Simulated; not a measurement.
Timings for Na3BrCl2: PBE, HSE06 and more

The system is a crystal of composition Na3BrCl2. A run at the HSE06 level (6 atoms, 6×6×2 k mesh) took 41 s, on 4 threads of an Intel Xeon Platinum 8375C (Ice Lake).

Cell: 6 atoms, space group P-3m1, edges of 4.048, 4.048 and 9.911 Å, angles of 90°, 90° and 120°, 23.44 Å³ per atom. Single points with forces and stress, computed with an electronic-structure code. Settings: no spin polarisation.

Method  Basis        k mesh   Gap (eV)  Pressure (GPa)  Largest force (eV/Å)  Wall time  Hardware                                         Notes
PBE     PAW, 420 eV  12×12×4  4.30      1.1             0.005                 3.8 s      4 threads, Arm Neoverse V2                       also bands on a path
PBEsol  PAW, 420 eV  6×6×2    4.15      −0.1            0.002                 1.4 s      4 threads, Intel Xeon Platinum 8375C (Ice Lake)
r²SCAN  PAW, 500 eV  6×6×2    5.06      0.0             0.002                 4.8 s      2 threads, Arm Neoverse V1
HF      PAW, 420 eV  6×6×2    12.35     2.4             0.009                 71 s       4 threads, Arm Neoverse V1                       also bands on a path
HSE06   PAW, 420 eV  6×6×2    5.54      0.6             0.002                 41 s       4 threads, Intel Xeon Platinum 8375C (Ice Lake)
PBE0    PAW, 420 eV  6×6×2    6.24      0.5             0.002                 64 s       4 threads, Arm Neoverse V1                       also bands on a path and fields on a grid

At the same numerical settings on the same kind of machine, HSE06 took about 29 times as long as PBEsol. No ratio to PBEsol is drawn for r²SCAN or PBE0, since the runs differ in hardware and settings. From PBEsol to HSE06 the gap goes from 4.15 to 5.54 eV.

Starting cell: 6 atoms, space group P-3m1, edges of 4.109, 4.109 and 10.069 Å, angles of 90°, 90° and 120°, 24.54 Å³ per atom. Relaxations of cell and atoms, run with an electronic-structure code. Settings: a 6×6×2 k mesh; no spin polarisation. Each run used 4 threads of an Arm Neoverse V1.

Method  Basis        Relaxed volume (Å³/atom)  Gap (eV)  Wall time
LDA     PAW, 420 eV  21.63                     4.16      5.3 s
r²SCAN  PAW, 500 eV  23.44                     5.06      11 s

No cost ratio is given, since the runs differ in settings.

The HSE06 run was launched with:
    dft run input.yaml --threads 4 --pin off --max-ram 4608MiB --backend cpu --events-out ev --progress --plain --runs-dir out

Times are wall-clock times, each measured once on a host shared with other jobs, which makes it rough. The times of the program are those of a development build of December 2026. Gaps are read on the k mesh, which can miss the band edges. The results hold for the settings shown, and need not be converged.
